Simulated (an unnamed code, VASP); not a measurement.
The cost of calculations on AuGaO2

The system is a crystal of composition AuGaO2. A relaxation of cell and atoms at the r²SCAN level (8 atoms, 11×11×3 k mesh) finished in 82 s in the unnamed code, on 2 threads of an Intel Xeon Platinum 8375C (Ice Lake), building on an earlier run.

Starting cell: 8 atoms, space group P6_3/mmc, edges of 3.091, 3.091 and 11.744 Å, angles of 90°, 90° and 60°, 12.15 Å³ per atom. Relaxation of cell and atoms, run with the unnamed code. Further output: DOS, Bader charges, populations and fields on a grid. Settings: plane waves to 500 eV with PAW; an 11×11×3 k mesh; no spin polarisation; started from an earlier run. r²SCAN took 82 s on 2 threads of an Intel Xeon Platinum 8375C (Ice Lake). Result: relaxed volume 12.03 Å³/atom, gap 0.30 eV.

Starting cell: 8 atoms, space group P6_3/mmc, edges of 3.068, 3.068 and 12.586 Å, angles of 90°, 90° and 120°, 12.82 Å³ per atom. Relaxation of cell and atoms, run with VASP 6.6.1. Settings: plane waves to 600 eV with PAW (Au, Ga_d, O); an 8×8×2 k mesh; no spin polarisation; PBE. Result: relaxed volume 12.54 Å³/atom, no gap.

The r²SCAN run was launched with:
    dft run input.yaml --threads 2 --pin off --max-ram 3584MiB --backend cpu --events-out ev --progress --plain --runs-dir out

Times are wall-clock times, each measured once on a host shared with other jobs, which makes it rough. The times of the unnamed code are those of a development build of December 2026. Gaps are read on the k mesh, which can miss the band edges. The results hold for the settings shown, and need not be converged.
